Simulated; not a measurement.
# The cost of calculations on C4H7FSi

C4H7FSi (SMILES F[SiH]1CC=CC1) has 13 atoms, and is taken here as neutral and with spin multiplicity 1. A run at the CCSD(T)/def2-SVP level (123 basis functions) took 20 s, on 2 threads of an Intel Xeon at 2.7 GHz.

Neighbour distances include: Si–F 1.65 Å, Si–C 1.90 Å, C–C 1.35 to 1.51 Å, Si–H 1.50 Å. Single points, computed with an electronic-structure code. Hardware for each run: 2 threads of an Intel Xeon at 2.7 GHz.

| Method | Basis | Energy (hartree) | Correlation energy (hartree) | Wall time | Notes |
| --- | --- | --- | --- | --- | --- |
| MP2 | def2-TZVPP (295 functions) | −545.11482 | −1.02573 | 13 s | 10 frozen orbitals |
| CCSD(T) | def2-SVP (123 functions) | −544.58610 | −0.90134 | 20 s | 10 frozen orbitals |

No ratio is drawn from the two times, since the runs differ in settings.

Another geometry was used too. Neighbour distances include: Si–F 1.62 Å, Si–C 1.90 Å, C–C 1.32 to 1.50 Å, Si–H 1.45 Å. Single point, run with an electronic-structure code. Settings: def2-SVP (123 functions); no search from other starts. r²SCAN-D4 took 2.2 s on 2 threads of an Intel Xeon at 2.7 GHz. Result: energy −545.57333 hartree.

The CCSD(T)/def2-SVP run was launched with `dft run input.yaml --threads 2 --pin off --max-ram 4350MiB --events-out events.jsonl --progress --plain --runs-dir runs`.

Each time is the wall time of a single run on a host shared with other jobs, which makes it rough. The program was a development build of December 2026, and later builds may differ in speed. Unless noted, its times include a search for a lower state from other starts. Results belong to these settings; their convergence is not shown here.
